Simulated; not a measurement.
# How long does CCSD(T) take for PtCl2?

PtCl2 has 3 atoms, and is taken here as neutral and with spin multiplicity 5, which need not be its ground state. A run at the CCSD(T)/def2-TZVPP level (140 basis functions) finished in 21 s, on 4 threads of an Arm Neoverse V1, building on an earlier run.

Neighbour distances: Pt–Cl 2.31 Å. Single points, computed with an electronic-structure code. Settings: unrestricted; no search from other starts; core potential; started from an earlier run. Each one ran with 4 threads of an Arm Neoverse V1.

| Method | Basis | Energy (hartree) | Correlation energy (hartree) | Wall time | Notes |
| --- | --- | --- | --- | --- | --- |
| PBE-D4 | def2-TZVP (114 functions) | −1039.36838 | – | 1.5 s |  |
| B97M-V | def2-TZVP (114 functions) | −1039.42589 | – | 16 s |  |
| r²SCAN-D4 | def2-TZVP (114 functions) | −1039.68751 | – | 8.0 s |  |
| HF | def2-TZVP (114 functions) | −1037.37550 | – | 2.5 s |  |
| CAM-B3LYP-D4 | def2-TZVP (114 functions) | −1039.64491 | – | 7.0 s |  |
| HSE06-D4 | def2-TZVP (114 functions) | −1039.35090 | – | 5.5 s |  |
| ωB97M-V | def2-TZVP (114 functions) | −1039.51954 | – | 28 s |  |
| MP2 | def2-TZVP (114 functions) | −1038.12024 | −0.74474 | 2.8 s | 10 frozen orbitals |
| RPA@PBE | def2-TZVP (114 functions) | −1038.48070 | −1.20987 | 2.4 s | 10 frozen orbitals |
| CCSD(T) | def2-TZVPP (140 functions) | −1038.34123 | −0.96197 | 21 s | 10 frozen orbitals |

No ratio to PBE-D4/def2-TZVP is drawn for the higher levels, because of different settings or a start from an earlier run.

The CCSD(T)/def2-TZVPP run was launched with `dft run in.yaml --threads 4 --pin off --events-out ev --progress --plain --max-ram 3916MiB`.

Each time is the wall time of a single run on a shared host, where other jobs can slow it. The program was a development build of December 2026, and later builds may differ in speed. Results belong to these settings; their convergence is not shown here.
